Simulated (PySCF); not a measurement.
# C5H8O3S: results and run times by method

C5H8O3S (SMILES O=S(=O)(O)C1C2CCC21) has 17 atoms, and is taken here as neutral and with spin multiplicity 1. A TDDFT calculation at the PBE0/def2-SVPD level (260 basis functions) needed 80 s in PySCF, on 1 thread of an Arm Neoverse V2. Every run below took under five minutes.

Neighbour distances include: S–O 1.42 to 1.62 Å, C–S 1.77 Å, C–C 1.49 to 1.54 Å, O–H 0.96 Å. TDDFT calculations with polarisability, run with PySCF 2.14.0 (with in-house routines). Settings: density fitting. Hardware for each run: 1 thread of an Arm Neoverse V2.
- LDA (STO-3G, 57 functions; 6 singlets and 2 triplets; Tamm–Dancoff): 8.5 s; lowest singlet excitation 6.12 eV, HOMO–LUMO gap 5.90 eV
- PBE0 (def2-SVPD, 260 functions; 6 singlets and 2 triplets): 80 s; lowest singlet excitation 7.47 eV, HOMO–LUMO gap 8.48 eV

No cost ratio is given, since the runs differ in settings.

Times are wall-clock times, each measured once on a shared host, where other jobs can slow it. Results belong to these settings; their convergence is not shown here.
